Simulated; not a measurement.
# How long does r²SCAN take for C4H7AlFN?

C4H7AlFN (SMILES C=CC(F)C#[N+][AlH3-]) has 14 atoms, and is taken here as neutral and with spin multiplicity 1. A run at the r²SCAN-D4/def2-SVP level (137 basis functions) needed 1.8 s, on 4 threads of an Arm Neoverse V1. Every run below took under ten seconds.

Neighbour distances include: Al–N 2.01 Å, C–F 1.37 Å, C–N 1.15 Å, C–C 1.32 to 1.52 Å. Single points, run with an electronic-structure code. Each one ran with 4 threads of an Arm Neoverse V1.

| Method | Basis | Energy (hartree) | Wall time | Notes |
| --- | --- | --- | --- | --- |
| r²SCAN-D4 | def2-SVP (137 functions) | −553.06763 | 1.8 s | no search from other starts |
| HF | STO-3G (46 functions) | −544.38120 | 0.16 s |  |

No ratio is drawn from the two times, since the runs differ in settings.

The r²SCAN-D4/def2-SVP run was launched with `dft run input.yaml --threads 4 --pin off --max-ram 7830MiB --events-out events.jsonl --progress --plain --runs-dir runs`.

Each time is the wall time of a single run on a host shared with other jobs, which makes it rough. The times of the program are those of a development build of December 2026. Unless noted, its times include a search for a lower state from other starts. Results belong to these settings; their convergence is not shown here.
